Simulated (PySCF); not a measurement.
# How long does CCSDT take for CH5O?

CH5O has 7 atoms, and is taken here with a charge of +2 and with spin multiplicity 2. A run at the CCSDT/STO-3G level (15 basis functions) took 3.6 s in PySCF, on 1 thread of an Arm Neoverse V1. Every run below took under ten seconds.

Neighbour distances: C–O 1.50 Å, O–H 0.97 Å, C–H 1.09 Å. Single points, computed with PySCF 2.14.0. Settings: STO-3G (15 functions); unrestricted. Each run used 1 thread of an Arm Neoverse V1.

| Method | Energy (hartree) | Correlation energy (hartree) | Wall time | Notes |
| --- | --- | --- | --- | --- |
| PBE | −113.68574 | – | 4.8 s |  |
| SVWN5 | −112.88225 | – | 3.3 s |  |
| r²SCAN | −113.76968 | – | 7.2 s |  |
| B3LYP | −113.81507 | – | 5.1 s |  |
| M06-2X | −113.79863 | – | 7.5 s |  |
| PBE0 | −113.70128 | – | 4.8 s |  |
| B2PLYP | −113.64495 | – | 5.4 s | 2 frozen orbitals |
| MP2 | −113.29712 | −0.09086 | 0.95 s | 2 frozen orbitals |
| CISD | −113.32557 | −0.11931 | 1.0 s | 2 frozen orbitals |
| CCSD(T) | −113.33646 | −0.13020 | 0.97 s | 2 frozen orbitals |
| CCSDT | −113.33735 | −0.13108 | 3.6 s | 2 frozen orbitals |

With matching settings and hardware, PBE0 took about as long as PBE, B2PLYP about 1.1 times as long and CCSDT about 0.75 times as long. A ratio under one can come from fewer iterations or a quieter host. No ratio to PBE is drawn for MP2, CISD or CCSD(T), because of a very short run. CCSDT lies 0.89 millihartree below CCSD(T). The T1 diagnostic reaches 0.055, so coupled cluster is less dependable here than usual.

The CCSDT run was launched with `OMP_NUM_THREADS=1 python input.py`.

Times are wall-clock times, each measured once on a shared host, where other jobs can slow it. The results hold for the settings shown, and need not be converged.
